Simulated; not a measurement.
# La3Ni4Ga2: results and run times by method

The system is a crystal of composition La3Ni4Ga2. A run at the r²SCAN level (9 atoms, 6×6×2 k mesh) finished in 17 s, on 4 threads of an Intel Xeon Platinum 8488C (Sapphire Rapids).

Starting cell: 9 atoms, space group C2/m, edges of 4.698, 4.698 and 10.307 Å, angles of 98.3°, 98.3° and 53.6°, 20.08 Å³ per atom. Relaxation of cell and atoms, run with an electronic-structure code. Settings: plane waves to 420 eV with PAW; a 6×6×2 k mesh; no spin polarisation. PBE took 1.7 min on 8 threads of an AMD EPYC 7R43 (Zen 3). Result: relaxed volume 21.68 Å³/atom, no gap.

Another cell: 9 atoms, space group C2/m, edges of 4.682, 4.682 and 10.273 Å, angles of 98.3°, 98.3° and 53.6°, 19.89 Å³ per atom. Single point with forces and stress, run with an electronic-structure code. Settings: plane waves to 500 eV with PAW (an earlier set); a 6×6×2 k mesh; no spin polarisation. r²SCAN took 17 s on 4 threads of an Intel Xeon Platinum 8488C (Sapphire Rapids). Result: no gap, pressure 15.6 GPa, largest force 6.222 eV/Å.

The forces show that the atoms are well away from equilibrium.

The r²SCAN run was launched with `dft run input.yaml --threads 4 --pin off --max-ram 10240MiB --backend cpu --events-out ev --progress --plain --runs-dir out`.

Times are wall-clock times, each measured once on a host shared with other jobs, which makes it rough. The program was a development build of December 2026, and later builds may differ in speed. The results hold for the settings shown, and need not be converged.
